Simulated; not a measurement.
# How long does CCSD(T) take for Li4?

Li4 has 4 atoms, and is taken here with a charge of −1 and with spin multiplicity 4, which need not be its ground state. A run at the CCSD(T)/def2-TZVPPD level (88 basis functions) took 3.3 s, on 4 threads of an Intel Xeon 6975P-C (Granite Rapids), building on an earlier run. Every run below took under ten seconds.

Neighbour distances: Li–Li 2.98 to 3.00 Å. Single points, run with an electronic-structure code. Settings: unrestricted. Each one ran with 4 threads of an Intel Xeon 6975P-C (Granite Rapids).

| Method | Basis | Energy (hartree) | Correlation energy (hartree) | Wall time | Notes |
| --- | --- | --- | --- | --- | --- |
| LDA | def2-TZVPD (68 functions) | −29.50867 | – | 0.20 s | no search from other starts; started from an earlier run |
| PBE | def2-TZVPD (68 functions) | −29.97108 | – | 0.55 s | no search from other starts; started from an earlier run |
| B97M-V | def2-TZVPD (68 functions) | −30.15524 | – | 1.7 s | no search from other starts; started from an earlier run |
| r²SCAN | def2-TZVPD (68 functions) | −30.04052 | – | 0.85 s | no search from other starts; started from an earlier run |
| HF | STO-3G (20 functions) | −29.26735 | – | 0.05 s | no search from other starts |
| PBE0 | def2-TZVPD (68 functions) | −29.98668 | – | 1.1 s | started from an earlier run |
| ωB97X-V | def2-TZVPD (68 functions) | −30.01398 | – | 2.7 s | no search from other starts; started from an earlier run |
| B2PLYP | def2-TZVPD (68 functions) | −30.01117 | – | 0.65 s | no frozen orbitals; no search from other starts; started from an earlier run |
| MP2 | def2-TZVPD (68 functions) | −29.93584 | −0.15792 | 0.25 s | no frozen orbitals; no search from other starts; started from an earlier run |
| RPA@PBE | def2-TZVPD (68 functions) | −30.14430 | −0.38080 | 0.65 s | no frozen orbitals; no search from other starts; started from an earlier run |
| CCSD(T) | def2-TZVPPD (88 functions) | −29.98883 | −0.20547 | 3.3 s | no frozen orbitals; no search from other starts; started from an earlier run |

No ratio to PBE/def2-TZVPD is drawn for the higher levels, because of different settings or a start from an earlier run. The highest filled level lies above zero in at least one run, where the extra charge is then held only by the finite basis. ⟨S²⟩ of the unrestricted determinant reaches 4.05, against 3.75 for a pure spin state. The T1 diagnostic reaches 0.050, so coupled cluster is less dependable here than usual.

The CCSD(T)/def2-TZVPPD run was launched with `dft run in.yaml --threads 4 --pin off --events-out ev --progress --plain --max-ram 3916MiB`.

Times are wall-clock times, each measured once on a host shared with other jobs, which makes it rough. The times of the program are those of a development build of December 2026. Unless noted, its times include a search for a lower state from other starts. The results hold for the settings shown, and need not be converged.
